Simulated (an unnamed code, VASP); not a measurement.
# What PBE and r²SCAN cost for PdB2

The system is a crystal of composition PdB2. A run at the r²SCAN level (3 atoms, 13×13×10 k mesh) needed 4.2 min in VASP, with 1 MPI rank on an Intel Xeon Platinum 8559C (Emerald Rapids).

Starting cell: 6 atoms, space group P6/mmm, edges of 3.139, 3.139 and 7.341 Å, angles of 90°, 90° and 120°, 10.44 Å³ per atom. Relaxation of cell and atoms, run with the unnamed code. Settings: plane waves to 420 eV with PAW; a 12×12×4 k mesh; no spin polarisation; PBE. Result: relaxed volume 10.49 Å³/atom, no gap.

Another cell: 3 atoms, space group P6/mmm, edges of 3.038, 3.038 and 3.405 Å, angles of 90°, 90° and 120°, 9.07 Å³ per atom. Single point with forces, stress and populations, computed with VASP 6.6.1. Settings: plane waves to 520 eV with PAW (B, Pd); a 13×13×10 k mesh; no spin polarisation. r²SCAN took 4.2 min with 1 MPI rank on an Intel Xeon Platinum 8559C (Emerald Rapids). Result: no gap, pressure 9.2 GPa.

The time of r²SCAN includes a first step with PBE, which took 59 s.

Each step of the r²SCAN run was launched with `mpirun -np 1 vasp_std > vasp.out`.

Times are wall-clock times, each measured once on a shared host, where other jobs can slow it. The results hold for the settings shown, and need not be converged.
